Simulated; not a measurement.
# The cost of calculations on C2H3BS

C2H3BS has 7 atoms, and is taken here as neutral and with spin multiplicity 1. A run at the CCSD(T)/def2-TZVPP level (177 basis functions) took 34 s, on 2 threads of an Arm Neoverse V2. Every run below took under a minute.

Neighbour distances include: C–S 1.73 Å, C–C 1.35 Å, B–C 1.52 Å, S–H 1.34 Å. Single points, run with an electronic-structure code. Settings: def2-TZVPP (177 functions). Hardware for each run: 2 threads of an Arm Neoverse V2.

| Method | Energy (hartree) | Correlation energy (hartree) | HOMO–LUMO gap (eV) | Wall time | Notes |
| --- | --- | --- | --- | --- | --- |
| PBE-D4 | −500.64435 | – | – | 2.1 s |  |
| r²SCAN-D4 | −500.86127 | – | – | 3.5 s |  |
| B3LYP-D4 | −500.99251 | – | – | 2.4 s |  |
| PBE0-D4 | −500.68640 | – | 3.47 | 2.5 s |  |
| ωB97M-V | −500.89108 | – | – | 7.5 s |  |
| CCSD(T) | −500.24387 | −0.63546 | – | 34 s | 8 frozen orbitals |

At the same numerical settings on the same kind of machine, r²SCAN-D4 took about 1.7 times as long as PBE-D4, ωB97M-V about 3.6 times and CCSD(T) about 16 times.

The CCSD(T) run was launched with `dft run in.yaml --threads 2 --pin off --events-out ev --progress --plain --max-ram 4352MiB`.

Each time is the wall time of a single run on a shared host, where other jobs can slow it. The times of the program are those of a development build of December 2026. Unless noted, its times include a search for a lower state from other starts. The results hold for the settings shown, and need not be converged.
